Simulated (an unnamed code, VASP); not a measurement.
# What r²SCAN cost for MgRh2Zn

The system is a crystal of composition MgRh2Zn. A relaxation of cell and atoms at the r²SCAN level (4 atoms, 14×14×14 k mesh) needed 1.9 min in the unnamed code, on 1 thread of an Arm Neoverse V2.

Starting cell: 4 atoms, space group Fm-3m, edges of 4.335 Å, angles of 60°, 14.40 Å³ per atom. Relaxation of cell and atoms, computed with the unnamed code. Settings: plane waves to 500 eV with PAW; a 14×14×14 k mesh; no spin polarisation. r²SCAN took 1.9 min on 1 thread of an Arm Neoverse V2. Result: relaxed volume 13.94 Å³/atom, no gap.

The cell is the same as at the start above. Single point, computed with VASP 6.6.1. Settings: plane waves to 600 eV with PAW (Mg, Rh_pv, Zn); a 6×6×6 k mesh; no spin polarisation; PBE. Result: no gap, pressure 0.1 GPa.

The r²SCAN run was launched with `dft run input.yaml --threads 1 --pin off --max-ram 2560MiB --backend cpu --events-out ev --progress --plain --runs-dir out`.

Times are wall-clock times, each measured once on a host shared with other jobs, which makes it rough. The times of the unnamed code are those of a development build of December 2026. The results hold for the settings shown, and need not be converged.
